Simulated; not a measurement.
# How long does CCSD(T) take for C7H8OSi?

C7H8OSi has 17 atoms, and is taken here as neutral and with spin multiplicity 1. A run at the CCSD(T)/def2-SVP level (170 basis functions) needed 1.9 min, on 2 threads of an Intel Xeon Platinum 8259CL (Cascade Lake). Every run below took under five minutes.

Neighbour distances include: Si–O 1.68 Å, Si–C 1.86 to 2.30 Å, C–O 1.35 Å, C–C 1.35 to 1.54 Å. Single points, run with an electronic-structure code. Each run used 2 threads of an Intel Xeon Platinum 8259CL (Cascade Lake).

| Method | Basis | Energy (hartree) | Correlation energy (hartree) | Wall time | Notes |
| --- | --- | --- | --- | --- | --- |
| MP2 | def2-TZVPP (402 functions) | −635.08395 | −1.45088 | 44 s | 13 frozen orbitals |
| CCSD(T) | def2-SVP (170 functions) | −634.43733 | −1.29873 | 1.9 min | 13 frozen orbitals |

No cost ratio is given, since the runs differ in settings.

The CCSD(T)/def2-SVP run was launched with `dft run input.yaml --threads 2 --pin off --max-ram 5220MiB --events-out events.jsonl --progress --plain --runs-dir runs`.

Each time is the wall time of a single run on a shared host, where other jobs can slow it. The program was a development build of December 2026, and later builds may differ in speed. Unless noted, its times include a search for a lower state from other starts. Results belong to these settings; their convergence is not shown here.
